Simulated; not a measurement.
# C5H4F3NO at 2 levels of theory: results, times and hardware

C5H4F3NO (SMILES Nc1occc1C(F)(F)F) has 14 atoms, and is taken here as neutral and with spin multiplicity 3, which need not be its ground state. A run at the PBE0/def2-SVPD level (244 basis functions) took 55 s, on 2 threads of an Arm Neoverse V2.

Neighbour distances include: C–F 1.35 to 1.36 Å, C–O 1.35 to 1.38 Å, C–N 1.36 Å, C–C 1.36 to 1.48 Å. Single point, run with an electronic-structure code. Settings: def2-SVPD (244 functions); unrestricted. PBE0 took 55 s on 2 threads of an Arm Neoverse V2. Result: energy −621.22968 hartree.

Another geometry was used too. Neighbour distances include: C–F 1.34 to 1.35 Å, C–O 1.34 to 1.36 Å, C–N 1.36 Å, C–C 1.35 to 1.48 Å. Single point, run with an electronic-structure code. Settings: def2-SVP (160 functions); unrestricted; no search from other starts. r²SCAN-D4 took 12 s on 2 threads of an Arm Neoverse V2. Result: energy −621.53262 hartree.

The PBE0/def2-SVPD run was launched with `dft run input.yaml --threads 2 --pin off --max-ram 5220MiB --events-out events.jsonl --progress --plain --runs-dir runs`.

Times are wall-clock times, each measured once on a host shared with other jobs, which makes it rough. The times of the program are those of a development build of December 2026. Unless noted, its times include a search for a lower state from other starts. Results belong to these settings; their convergence is not shown here.
